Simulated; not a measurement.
# CH3AlOSi at 6 levels of theory: results, times and hardware

CH3AlOSi has 7 atoms, and is taken here as neutral and with spin multiplicity 1. A run at the CCSD(T)/def2-TZVPP level (188 basis functions) finished in 34 s, on 2 threads of an Arm Neoverse V2. Every run below took under a minute.

Neighbour distances include: Al–Si 2.56 Å, Si–O 1.67 Å, Al–O 1.75 Å, Si–C 1.94 Å. Single points, computed with an electronic-structure code. Settings: def2-TZVPP (188 functions). Each run used 2 threads of an Arm Neoverse V2.
- PBE-D4: 2.0 s; energy −646.75031 hartree
- r²SCAN-D4: 4.3 s; energy −647.04827 hartree
- B3LYP-D4: 2.6 s; energy −647.21734 hartree
- PBE0-D4: 2.5 s; energy −646.80051 hartree, HOMO–LUMO gap 4.32 eV
- ωB97M-V: 9.0 s; energy −647.09520 hartree
- CCSD(T) (12 frozen orbitals): 34 s; energy −646.06573 hartree, correlation energy −0.63165 hartree

At the same numerical settings on the same kind of machine, r²SCAN-D4 took about 2.1 times as long as PBE-D4, ωB97M-V about 4.4 times and CCSD(T) about 16 times.

The CCSD(T) run was launched with `dft run in.yaml --threads 2 --pin off --events-out ev --progress --plain --max-ram 4352MiB`.

Times are wall-clock times, each measured once on a shared host, where other jobs can slow it. The times of the program are those of a development build of December 2026. Unless noted, its times include a search for a lower state from other starts. Results belong to these settings; their convergence is not shown here.
